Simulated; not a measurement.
C2H14N2Si2: results and run times by method

C2H14N2Si2 has 20 atoms, and is taken here as neutral and with spin multiplicity 1. A run at the CCSD(T)/def2-TZVPP level finished in 14 s, on one NVIDIA H100 GPU and 2 threads of an AMD EPYC 7R13 (Zen 3).

Neighbour distances include: Si–N 1.74 to 2.15 Å, C–N 1.45 to 1.46 Å, Si–H 1.50 to 1.54 Å, N–H 1.02 to 1.22 Å. The geometry comes from a search for a transition state. Single points, computed with an electronic-structure code. Settings: def2-TZVPP.

Method     Energy (hartree)  Dipole (D)  Wall time  Hardware                                            Notes
LDA        −769.15648        3.05        4.2 s      8 threads, AMD EPYC 7R43 (Zen 3)                    also forces
PBE-D4     −772.64694        3.08        5.3 s      8 threads, AMD EPYC 7R43 (Zen 3)                    also forces
B97M-V     −773.02614        3.24        13 s       8 threads, AMD EPYC 7R43 (Zen 3)                    also forces
r²SCAN-D4  −773.02990        3.13        7.4 s      8 threads, AMD EPYC 7R43 (Zen 3)                    also forces
B3LYP-D4   −773.27792        3.08        10 s       8 threads, AMD EPYC 7R43 (Zen 3)                    also forces
PBE0-D4    −772.72862        3.09        10 s       8 threads, AMD EPYC 7R43 (Zen 3)                    also forces
ωB97M-V    −773.03511        3.10        18 s       8 threads, AMD EPYC 7R43 (Zen 3)                    also forces
PBE-QIDH   −772.52276        –           13 s       8 threads, AMD EPYC 7R43 (Zen 3)
MP2        −771.78918        –           10 s       8 threads, AMD EPYC 7R43 (Zen 3)
CCSD(T)    −771.90878        –           14 s       1 × NVIDIA H100 + 2 threads, AMD EPYC 7R13 (Zen 3)

On like hardware and at like settings, r²SCAN-D4 took about 1.4 times as long as PBE-D4, and ωB97M-V about 3.4 times. No ratio to PBE-D4 is drawn for PBE-QIDH, MP2 or CCSD(T), since the runs differ in hardware or settings.

The MP2 run was launched with:
    dft run input.yaml --threads 8 --pin off --max-ram 18432MiB --backend cpu --events-out ev --progress --plain --runs-dir out

Each time is the wall time of a single run on a host shared with other jobs, which makes it rough. Other jobs may have used the GPU too. The times of the program are those of a development build of December 2026. Unless noted, its times include a search for a lower state from other starts. The results hold for the settings shown, and need not be converged.
